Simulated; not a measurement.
What HF and r²SCAN cost for C3HF2

C3HF2 (SMILES [CH][C]F.[C]F) has 6 atoms, and is taken here as neutral and with spin multiplicity 2. A run at the r²SCAN-D4/def2-SVP level (75 basis functions) took 5.4 s, on 1 thread of an Intel Xeon 6975P-C (Granite Rapids). Every run below took under ten seconds.

Neighbour distances: C–F 1.27 to 1.28 Å, C–C 1.19 Å, C–H 1.05 Å. No bond of normal length joins C2HF and CF, which come within 3.14 Å. Single points, computed with an electronic-structure code. Settings: unrestricted. Each one ran with 1 thread of an Intel Xeon 6975P-C (Granite Rapids).

Method     Basis                    Energy (hartree)  Wall time  Notes
r²SCAN-D4  def2-SVP (75 functions)  −313.91932        5.4 s      no search from other starts
HF         STO-3G (26 functions)    −308.60809        0.34 s

No cost ratio is given, since the runs differ in settings.

The r²SCAN-D4/def2-SVP run was launched with:
    dft run input.yaml --threads 1 --pin off --max-ram 2610MiB --events-out events.jsonl --progress --plain --runs-dir runs

Times are wall-clock times, each measured once on a shared host, where other jobs can slow it. The times of the program are those of a development build of December 2026. Unless noted, its times include a search for a lower state from other starts. Results belong to these settings; their convergence is not shown here.
